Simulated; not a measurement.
# CH4S2Si: results and run times by method

CH4S2Si (SMILES C[SiH]1SS1) has 8 atoms, and is taken here as neutral and with spin multiplicity 1. A run at the CCSD(T)/def2-TZVPP level (213 basis functions) took 70 s, on 2 threads of an Arm Neoverse V2.

Neighbour distances include: S–S 2.15 Å, Si–S 2.10 Å, Si–C 1.85 Å, Si–H 1.48 Å. Single points, computed with an electronic-structure code. Each run used 2 threads of an Arm Neoverse V2.

| Method | Basis | Energy (hartree) | Correlation energy (hartree) | HOMO–LUMO gap (eV) | Dipole (D) | Wall time | Notes |
| --- | --- | --- | --- | --- | --- | --- | --- |
| BLYP-D4 | def2-TZVPP (213 functions) | −1126.47287 | – | 2.57 | – | 2.6 s |  |
| revPBE-D4 | def2-TZVPP (213 functions) | −1126.29581 | – | 2.64 | – | 2.5 s |  |
| B97M-V | def2-TZVPP (213 functions) | −1126.21672 | – | 3.17 | – | 12 s |  |
| r²SCAN-D4 | def2-TZVPP (213 functions) | −1126.38699 | – | 2.98 | 2.89 | 6.5 s | also forces |
| HSE06-D4 | def2-TZVPP (213 functions) | −1126.02496 | – | 3.97 | – | 4.4 s |  |
| LC-ωPBE | def2-TZVPP (213 functions) | −1126.13780 | – | 9.73 | – | 3.3 s |  |
| PBE0-D4 | def2-TZVPP (213 functions) | −1126.04898 | – | 4.75 | – | 4.1 s |  |
| PBE-QIDH | def2-TZVPP (213 functions) | −1125.77826 | – | – | – | 7.0 s | 16 frozen orbitals |
| MP2 | def2-QZVPP (387 functions) | −1125.00799 | −0.69001 | – | – | 21 s | 16 frozen orbitals |
| RPA@PBE | def2-TZVPP (213 functions) | −1125.32002 | −1.08676 | – | – | 4.5 s | 16 frozen orbitals |
| CCSD(T) | def2-TZVPP (213 functions) | −1125.00393 | −0.71915 | – | – | 70 s | 16 frozen orbitals |

With matching settings and hardware, PBE-QIDH/def2-TZVPP took about 2.7 times as long as BLYP-D4/def2-TZVPP, RPA@PBE/def2-TZVPP about 1.7 times and CCSD(T)/def2-TZVPP about 27 times. No ratio to BLYP-D4/def2-TZVPP is drawn for r²SCAN-D4/def2-TZVPP or MP2/def2-QZVPP, since the runs differ in settings.

The CCSD(T)/def2-TZVPP run was launched with `dft run in.yaml --threads 2 --pin off --events-out ev --progress --plain --max-ram 4352MiB`.

Each time is the wall time of a single run on a shared host, where other jobs can slow it. The program was a development build of December 2026, and later builds may differ in speed. Unless noted, its times include a search for a lower state from other starts. Results belong to these settings; their convergence is not shown here.
